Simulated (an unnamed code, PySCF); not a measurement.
# CH4O3W at 13 levels of theory: results, times and hardware

CH4O3W has 9 atoms, and is taken here as neutral and with spin multiplicity 1. A run at the CCSD(T)/def2-TZVP level (188 basis functions) needed 24 s in the unnamed code, on 4 threads of an Intel Xeon 6975P-C (Granite Rapids), building on an earlier run.

Neighbour distances: W–O 1.89 Å, W–C 1.75 Å, O–H 0.96 Å, C–H 1.09 Å. Single points, run with the unnamed code. Settings: def2-TZVP (188 functions); no search from other starts; core potential; started from an earlier run. Each one ran with 4 threads of an Intel Xeon 6975P-C (Granite Rapids).

| Method | Energy (hartree) | Correlation energy (hartree) | HOMO–LUMO gap (eV) | Wall time | Notes |
| --- | --- | --- | --- | --- | --- |
| PBE-D4 | −333.26969 | – | 4.43 | 0.85 s |  |
| revPBE-D4 | −333.51463 | – | 4.46 | 0.85 s |  |
| r²SCAN-D4 | −333.40992 | – | 4.81 | 1.4 s |  |
| B3LYP-D4 | −333.53340 | – | 6.03 | 1.2 s |  |
| r²SCANh-D4 | −333.36227 | – | 5.60 | 1.6 s |  |
| ωB97X-V | −333.35991 | – | 10.97 | 3.0 s |  |
| PBE-QIDH | −333.03085 | – | – | 2.1 s | 4 frozen orbitals |
| RPA@PBE | −333.16867 | −1.90087 | – | 2.4 s | 4 frozen orbitals |
| CCSD(T) | −332.69033 | −1.34083 | – | 24 s | 4 frozen orbitals |

No ratio to PBE-D4 is drawn for the higher levels, because of a start from an earlier run.

Another geometry was used too. Neighbour distances: W–O 1.94 to 1.95 Å, W–C 1.85 Å, O–H 0.97 Å, C–H 1.08 Å. Single points with forces, run with PySCF 2.14.0. Settings: def2-SVP (108 functions); core potential. Each run used 1 thread of an Intel Xeon at 2.5 GHz (Skylake/Cascade Lake).

| Method | Energy (hartree) | Correlation energy (hartree) | HOMO–LUMO gap (eV) | Dipole (D) | Notes |
| --- | --- | --- | --- | --- | --- |
| BLYP | −333.09475 | – | 3.77 | 1.12 |  |
| HF | −330.97499 | – | 11.90 | 2.25 |  |
| PBE0 | −332.83277 | – | 5.86 | 1.45 |  |
| MP2 | −332.06718 | −1.09219 | – | – | 4 frozen orbitals |

The CCSD(T)/def2-TZVP run was launched with `dft run in.yaml --threads 4 --pin off --events-out ev --progress --plain --max-ram 3916MiB`.

Each time is the wall time of a single run on a host shared with other jobs, which makes it rough. The unnamed code was a development build of December 2026, and later builds may differ in speed. Results belong to these settings; their convergence is not shown here.
